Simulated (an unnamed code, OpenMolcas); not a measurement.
# Timings for C2H7N: OLYP and more

C2H7N has 10 atoms, and is taken here with a charge of −1 and with spin multiplicity 2.

Neighbour distances: C–N 1.45 Å, C–C 1.52 Å, N–H 1.01 Å, C–H 1.09 Å. Single points, computed with OpenMolcas 26.06. Settings: unrestricted. Each run used 1 thread of an Arm Neoverse V1.

| Method | Basis | Energy (hartree) | Wall time | Notes |
| --- | --- | --- | --- | --- |
| OLYP | ANO-XS-VDZ (41 functions) | −134.97758 | 26 s | DKH2 |
| HF | cc-pVTZ (188 functions) | −134.17087 | 67 s | RICD fitting; also forces |

No ratio is drawn from the two times, since the runs differ in settings. The highest filled level lies above zero in at least one run, where the extra charge is then held only by the finite basis.

Another geometry was used too. Neighbour distances: C–N 1.46 Å, C–C 1.53 Å, N–H 1.03 Å, C–H 1.11 to 1.12 Å. Single point, computed with the unnamed code. Settings: def2-TZVPD (174 functions); unrestricted; no search from other starts. PBE0 result: energy −135.00728 hartree.

The PBE0/def2-TZVPD run was launched with `dft run input.yaml --threads 1 --pin off --max-ram 2610MiB --events-out events.jsonl --progress --plain --runs-dir runs`.

Each time is the wall time of a single run on a shared host, where other jobs can slow it. The results hold for the settings shown, and need not be converged.
